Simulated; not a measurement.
How long does BHLYP take for ZrHClF4?

ZrHClF4 has 7 atoms, and is taken here as neutral and with spin multiplicity 1. A geometry optimisation at the BHLYP-D4/def2-SVP level (110 basis functions) needed 27 s, on 2 threads of an Intel Xeon 6975P-C (Granite Rapids).

Neighbour distances at the start: Zr–F 1.88 to 2.19 Å, Cl–H 1.31 Å. No bond of normal length joins ZrF4 and HCl, which come within 2.18 Å. Geometry optimisation, run with an electronic-structure code. Settings: def2-SVP (110 functions); core potential. BHLYP-D4 took 27 s on 2 threads of an Intel Xeon 6975P-C (Granite Rapids). Result: energy −906.88464 hartree, dipole 2.73 D.

Neighbour distances at the start: Zr–F 1.89 to 1.95 Å, Cl–H 1.33 Å. No bond of normal length joins ZrF4 and HCl, which come within 2.12 Å. Geometry optimisation, computed with an electronic-structure code. Settings: def2-SVP (110 functions); core potential. r²SCAN took 18 s on 4 threads of an Arm Neoverse V2. Result: energy −906.95816 hartree, dipole 2.50 D.

The BHLYP-D4 run was launched with:
    dft run input.yaml --threads 2 --pin off --max-ram 3072MiB --backend cpu --events-out ev --progress --plain --runs-dir out

Times are wall-clock times, each measured once on a host shared with other jobs, which makes it rough. The program was a development build of December 2026, and later builds may differ in speed. Unless noted, its times include a search for a lower state from other starts. The results hold for the settings shown, and need not be converged.
